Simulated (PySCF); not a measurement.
# Timings for C8H10NP: CAM-B3LYP and PBE0

C8H10NP (SMILES C=C(C)Pc1ccncc1) has 20 atoms, and is taken here as neutral and with spin multiplicity 1. An NMR calculation at the PBE0/pcSseg-1 level (227 basis functions) needed 46 s in PySCF, on 1 thread of an Arm Neoverse V2. Every run below took under five minutes.

Neighbour distances include: C–P 1.84 Å, C–N 1.33 Å, C–C 1.34 to 1.50 Å, P–H 1.43 Å. NMR calculations, computed with PySCF 2.14.0 (with in-house routines). Settings: pcSseg-1 (227 functions); density fitting. Hardware for each run: 1 thread of an Arm Neoverse V2.

| Method | Mean C shielding (ppm) | Mean H shielding (ppm) | HOMO–LUMO gap (eV) | Wall time | Notes |
| --- | --- | --- | --- | --- | --- |
| CAM-B3LYP | 48.5 | 25.94 | 8.34 | 64 s |  |
| PBE0 | 52.7 | 25.63 | 5.93 | 46 s | continuum solvent, dimethylsulfoxide |

No ratio is drawn from the two times, since the runs differ in settings.

Each time is the wall time of a single run on a host shared with other jobs, which makes it rough. Results belong to these settings; their convergence is not shown here.
